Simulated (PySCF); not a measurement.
# Timings for C2H11GeN2P: ωB97X-D and PBE0

C2H11GeN2P (SMILES C[N](C)[GeH]([NH2])[PH2]) has 17 atoms, and is taken here as neutral and with spin multiplicity 1. A TDDFT calculation at the PBE0/def2-SVPD level (230 basis functions) took 44 s in PySCF, on 1 thread of an Arm Neoverse V2. Every run below took under a minute.

Neighbour distances include: Ge–P 2.34 Å, Ge–N 1.84 Å, C–N 1.44 to 1.45 Å, Ge–H 1.54 Å. TDDFT calculations with polarisability, computed with PySCF 2.14.0 (with in-house routines). Settings: density fitting. Each one ran with 1 thread of an Arm Neoverse V2.
- PBE0 (def2-SVPD, 230 functions; 6 singlets and 2 triplets): 44 s; lowest singlet excitation 5.29 eV, HOMO–LUMO gap 6.44 eV
- ωB97X-D (def2-SVP, 161 functions; 1 singlet): 18 s; lowest singlet excitation 6.01 eV, HOMO–LUMO gap 10.38 eV

No cost ratio is given, since the runs differ in settings.

Each time is the wall time of a single run on a shared host, where other jobs can slow it. Results belong to these settings; their convergence is not shown here.
